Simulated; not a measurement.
# Timings for CHO: r²SCAN, PBE0 and more

CHO (SMILES [C-2]=[OH+]) has 3 atoms, and is taken here with a charge of −1 and with spin multiplicity 1. A run at the PBE0/def2-TZVPD level (86 basis functions) finished in 0.96 s, on 1 thread of an Intel Xeon Platinum 8375C (Ice Lake). Every run below took under ten seconds.

Neighbour distances: C–O 1.58 Å, O–H 0.97 Å. Single points, computed with an electronic-structure code. Each one ran with 1 thread of an Intel Xeon Platinum 8375C (Ice Lake).
- r²SCAN-D4 (def2-SVPD, 51 functions; no search from other starts): 1.7 s; energy −113.56733 hartree
- HF (STO-3G, 11 functions): 0.06 s; energy −111.35856 hartree

No ratio is drawn from the two times, since the runs differ in settings.

Another geometry was used too. Neighbour distances: C–O 1.45 Å, O–H 0.96 Å. Single point, run with an electronic-structure code. Settings: def2-TZVPD (86 functions). PBE0 took 0.96 s on 1 thread of an Intel Xeon Platinum 8375C (Ice Lake). Result: energy −113.64988 hartree.

The PBE0/def2-TZVPD run was launched with `dft run input.yaml --threads 1 --pin off --max-ram 2610MiB --events-out events.jsonl --progress --plain --runs-dir runs`.

Each time is the wall time of a single run on a host shared with other jobs, which makes it rough. The program was a development build of December 2026, and later builds may differ in speed. Unless noted, its times include a search for a lower state from other starts. The results hold for the settings shown, and need not be converged.
